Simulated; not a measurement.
# W6Si5C: results and run times by method

The system is a crystal of composition W6Si5C. A relaxation of cell and atoms at the r²SCAN level (12 atoms, 12×12×6 k mesh) needed 7.8 min, on 2 threads of an Arm Neoverse V2. Every run below took under ten minutes.

Starting cell: 12 atoms, space group P-62m, edges of 5.364, 5.364 and 6.758 Å, angles of 90°, 90° and 120°, 14.03 Å³ per atom. Relaxation of cell and atoms, run with an electronic-structure code. Settings: plane waves to 500 eV with PAW; a 12×12×6 k mesh; no spin polarisation. r²SCAN took 7.8 min on 2 threads of an Arm Neoverse V2. Result: relaxed volume 14.22 Å³/atom, no gap.

Starting cell: 12 atoms, space group P-62m, edges of 5.320, 5.320 and 6.790 Å, angles of 90°, 90° and 120°, 13.87 Å³ per atom. Relaxation of cell and atoms, computed with an electronic-structure code. Settings: plane waves to 420 eV with PAW; a 12×12×6 k mesh; no spin polarisation. PBEsol took 5.2 min on 2 threads of an Arm Neoverse V2. Result: relaxed volume 14.05 Å³/atom, no gap.

The r²SCAN run was launched with `dft run input.yaml --threads 2 --pin off --max-ram 5120MiB --backend cpu --events-out ev --progress --plain --runs-dir out`.

Each time is the wall time of a single run on a shared host, where other jobs can slow it. The times of the program are those of a development build of December 2026. The results hold for the settings shown, and need not be converged.
